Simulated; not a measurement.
# What PBE and HSE06 cost for Bi2Te2S

The system is a periodic cell of composition Bi2Te2S. A run at the HSE06 level (5 atoms, 4×4×2 k mesh) needed 97 s, on one NVIDIA H100 GPU and 2 threads of an AMD EPYC 7R13 (Zen 3). Every run below took under five minutes.

Cell: 5 atoms, space group P-1, edges of 4.442, 4.445 and 9.558 Å, angles of 80°, 78.4° and 90°, 36.39 Å³ per atom. Single points with forces and stress, run with an electronic-structure code. Settings: no spin polarisation.

| Method | Basis | k mesh | Gap (eV) | Pressure (GPa) | Largest force (eV/Å) | Wall time | Hardware | Notes |
| --- | --- | --- | --- | --- | --- | --- | --- | --- |
| PBE | PAW, 420 eV | 6×6×3 | 0.18 | 0.0 | 0.062 | 35 s | 1 thread, Intel Xeon at 2.3 GHz | also bands on a path and fields on a grid |
| r²SCAN | PAW, 500 eV | 6×6×3 | 0.30 | −0.9 | 0.194 | 78 s | 1 thread, Intel Xeon at 2.3 GHz | also bands on a path and band characters |
| HSE06 | PAW, 420 eV | 4×4×2 | 0.44 | −1.6 | 0.323 | 97 s | 1 × NVIDIA H100 + 2 threads, AMD EPYC 7R13 (Zen 3) | also bands on a path and fields on a grid |
| PBE0 | PAW, 420 eV | 4×4×2 | 1.02 | −1.7 | 0.363 | 35 s | 1 × NVIDIA H100 + 2 threads, AMD EPYC 7R13 (Zen 3) |  |

No ratio to PBE is drawn for r²SCAN, HSE06 or PBE0, since the runs differ in hardware or settings.

The r²SCAN run was launched with `dft run input.yaml --threads 1 --pin off --max-ram 3584MiB --backend cpu --events-out ev --progress --plain --runs-dir out`.

Each time is the wall time of a single run on a host shared with other jobs, which makes it rough. Other jobs may have used the GPU too. The program was a development build of December 2026, and later builds may differ in speed. Gaps are read on the k mesh, which can miss the band edges. Results belong to these settings; their convergence is not shown here.
